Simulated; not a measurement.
# The cost of calculations on GeAsH2

GeAsH2 has 4 atoms, and is taken here with a charge of +1 and with spin multiplicity 5, which need not be its ground state. A run at the CCSDTQ/cc-pVDZ level (64 basis functions) needed 66 s, on one NVIDIA H100 GPU and 2 threads of an AMD EPYC 7R13 (Zen 3). Every run below took under five minutes.

Neighbour distances: Ge–As 2.54 Å, As–H 1.53 Å. Single points, run with an electronic-structure code.

| Method | Basis | Energy (hartree) | Correlation energy (hartree) | Wall time | Hardware | Notes |
| --- | --- | --- | --- | --- | --- | --- |
| PBE | cc-pVTZ (114 functions) | −4313.01182 | – | 4.0 s | 1 × NVIDIA H100 + 2 threads, AMD EPYC 7R13 (Zen 3) | unrestricted |
| r²SCAN | cc-pVTZ (114 functions) | −4313.64806 | – | 3.6 s | 1 × NVIDIA H100 + 2 threads, AMD EPYC 7R13 (Zen 3) | unrestricted |
| HF | cc-pVTZ (114 functions) | −4310.40613 | – | 6.0 s | 1 thread, AMD EPYC 7R13 (Zen 3) | unrestricted |
| B3LYP | cc-pVTZ (114 functions) | −4313.74929 | – | 2.4 s | 1 × NVIDIA H100 + 2 threads, AMD EPYC 7R13 (Zen 3) | unrestricted |
| PBE0 | cc-pVTZ (114 functions) | −4313.13290 | – | 3.7 s | 1 × NVIDIA H100 + 2 threads, AMD EPYC 7R13 (Zen 3) | unrestricted |
| ωB97M-V | cc-pVTZ (114 functions) | −4313.41579 | – | 4.8 s | 1 × NVIDIA H100 + 2 threads, AMD EPYC 7R13 (Zen 3) | unrestricted |
| B2PLYP | cc-pVTZ (114 functions) | −4312.83684 | – | 2.7 s | 1 × NVIDIA H100 + 2 threads, AMD EPYC 7R13 (Zen 3) | 28 frozen orbitals; unrestricted |
| RPA@PBE | cc-pVTZ (114 functions) | −4310.71247 | −0.35981 | 4.9 s | 1 × NVIDIA H100 + 2 threads, AMD EPYC 7R13 (Zen 3) | 28 frozen orbitals; unrestricted |
| CCSD(T) | cc-pVTZ (114 functions) | −4310.60305 | −0.19692 | 9.0 s | 1 × NVIDIA H100 + 2 threads, AMD EPYC 7R13 (Zen 3) | 28 frozen orbitals; unrestricted |
| CCSDT(Q) | cc-pVTZ (114 functions) | −4310.60509 | −0.19896 | 26 s | 1 × NVIDIA H100 + 2 threads, AMD EPYC 7R13 (Zen 3) | 28 frozen orbitals; unrestricted |
| CCSDTQ | cc-pVDZ (64 functions) | −4310.42132 | −0.16684 | 66 s | 1 × NVIDIA H100 + 2 threads, AMD EPYC 7R13 (Zen 3) | 28 frozen orbitals; restricted open-shell |

No ratio to PBE/cc-pVTZ is drawn for the higher levels, because of different settings or searches for a lower state. CCSDT(Q)/cc-pVTZ lies 2.04 millihartree below CCSD(T)/cc-pVTZ.

The CCSDTQ/cc-pVDZ run was launched with `dft run in.yaml --threads 2 --pin off --events-out ev --progress --plain --max-ram 15360MiB --backend cuda --devices 0, --max-vram 18GiB`.

Times are wall-clock times, each measured once on a shared host, where other jobs can slow it. Other jobs may have used the GPU too. The times of the program are those of a development build of December 2026. Unless noted, its times include a search for a lower state from other starts. The results hold for the settings shown, and need not be converged.
